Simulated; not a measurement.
# The cost of calculations on C8H12O2

C8H12O2 has 22 atoms, and is taken here with a charge of +1 and with spin multiplicity 2. A run at the PBE0/STO-3G level (62 basis functions) finished in 3.0 s, on 5 threads of an AMD EPYC 7R13 (Zen 3). Every run below took under a minute.

Neighbour distances: C–O 1.19 Å, C–C 1.52 to 1.54 Å, C–H 1.09 Å. Single point with forces, computed with an electronic-structure code. Settings: pcseg-2 (468 functions); unrestricted; density fitting. PBEsol took 11 s on one NVIDIA H100 GPU and 5 threads of an AMD EPYC 7R13 (Zen 3). Result: energy −459.95846 hartree.

Another geometry was used too. Neighbour distances: C–O 1.34 Å, C–C 1.70 to 1.72 Å, C–H 1.22 Å. The geometry need not be a minimum. Single point with forces, computed with an electronic-structure code. Settings: STO-3G (62 functions); unrestricted. PBE0 took 3.0 s on 5 threads of an AMD EPYC 7R13 (Zen 3). Result: energy −455.74473 hartree.

The PBE0/STO-3G run was launched with `dft run in.yaml --threads 5 --pin off --events-out ev --progress --plain --max-ram 66560MiB --backend cpu`.

Each time is the wall time of a single run on a shared host, where other jobs can slow it. Other jobs may have used the GPU too. The program was a development build of December 2026, and later builds may differ in speed. Unless noted, its times include a search for a lower state from other starts. Results belong to these settings; their convergence is not shown here.
